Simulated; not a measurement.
# Timings for C4H4BFO: HF and r²SCAN

C4H4BFO (SMILES OC1=CBC=C1F) has 11 atoms, and is taken here as neutral and with spin multiplicity 1. A run at the r²SCAN-D4/def2-SVP level (118 basis functions) took 5.7 s, on 2 threads of an AMD EPYC (Zen 3). Every run below took under ten seconds.

Neighbour distances include: C–F 1.34 Å, C–O 1.34 Å, C–C 1.33 to 1.50 Å, B–C 1.55 to 1.58 Å. Single points, computed with an electronic-structure code. Hardware for each run: 2 threads of an AMD EPYC (Zen 3).
- r²SCAN-D4 (def2-SVP, 118 functions; no search from other starts): 5.7 s; energy −354.23666 hartree, HOMO–LUMO gap 2.12 eV
- HF (STO-3G, 39 functions): 0.88 s; energy −348.13037 hartree

No cost ratio is given, since the runs differ in settings.

The r²SCAN-D4/def2-SVP run was launched with `dft run input.yaml --threads 2 --pin off --max-ram 5220MiB --events-out events.jsonl --progress --plain --runs-dir runs`.

Each time is the wall time of a single run on a shared host, where other jobs can slow it. The times of the program are those of a development build of December 2026. Unless noted, its times include a search for a lower state from other starts. The results hold for the settings shown, and need not be converged.
